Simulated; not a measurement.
# ZrH3SeO2F at 11 levels of theory: results, times and hardware

ZrH3SeO2F (SMILES [OH][Zr]([OH])([F])[SeH]) has 8 atoms, and is taken here as neutral and with spin multiplicity 1. A run at the CCSD(T)/def2-TZVPP level (239 basis functions) finished in 7.6 min, on 4 threads of an Arm Neoverse V1. Every run below took under ten minutes.

Neighbour distances include: Zr–Se 2.61 Å, Zr–F 1.91 Å, Zr–O 1.90 Å, Se–H 1.47 Å. Single points, run with an electronic-structure code. Settings: core potential. Each run used 4 threads of an Arm Neoverse V1.

| Method | Basis | Energy (hartree) | Correlation energy (hartree) | HOMO–LUMO gap (eV) | Dipole (D) | Wall time | Notes |
| --- | --- | --- | --- | --- | --- | --- | --- |
| BLYP-D4 | def2-TZVPP (239 functions) | −2701.09764 | – | 3.96 | – | 3.2 s |  |
| revPBE-D4 | def2-TZVPP (239 functions) | −2700.87120 | – | 4.04 | – | 2.9 s |  |
| B97M-V | def2-TZVPP (239 functions) | −2700.58924 | – | 4.53 | – | 12 s |  |
| r²SCAN-D4 | def2-TZVPP (239 functions) | −2701.00579 | – | 4.48 | 3.61 | 6.5 s | also forces |
| HSE06-D4 | def2-TZVPP (239 functions) | −2700.54208 | – | 5.24 | – | 4.4 s |  |
| PBE0-D4 | def2-TZVPP (239 functions) | −2700.55120 | – | 6.01 | – | 4.2 s |  |
| ωB97X-V | def2-TZVPP (239 functions) | −2700.76055 | – | 10.16 | – | 12 s |  |
| PBE-QIDH | def2-TZVPP (239 functions) | −2700.14143 | – | – | – | 8.0 s | 12 frozen orbitals |
| MP2 | def2-QZVPP (431 functions) | −2699.52817 | −1.77894 | – | – | 24 s | 12 frozen orbitals |
| RPA@PBE | def2-TZVPP (239 functions) | −2699.62837 | −2.03358 | – | – | 11 s | 12 frozen orbitals |
| CCSD(T) | def2-TZVPP (239 functions) | −2699.09939 | −1.41375 | – | – | 7.6 min | 12 frozen orbitals |

At the same numerical settings on the same kind of machine, PBE-QIDH/def2-TZVPP took about 2.5 times as long as BLYP-D4/def2-TZVPP, RPA@PBE/def2-TZVPP about 3.3 times and CCSD(T)/def2-TZVPP about 140 times. No ratio to BLYP-D4/def2-TZVPP is drawn for r²SCAN-D4/def2-TZVPP or MP2/def2-QZVPP, since the runs differ in settings.

The CCSD(T)/def2-TZVPP run was launched with `dft run in.yaml --threads 4 --pin off --events-out ev --progress --plain --max-ram 10444MiB`.

Times are wall-clock times, each measured once on a host shared with other jobs, which makes it rough. The times of the program are those of a development build of December 2026. Unless noted, its times include a search for a lower state from other starts. The results hold for the settings shown, and need not be converged.
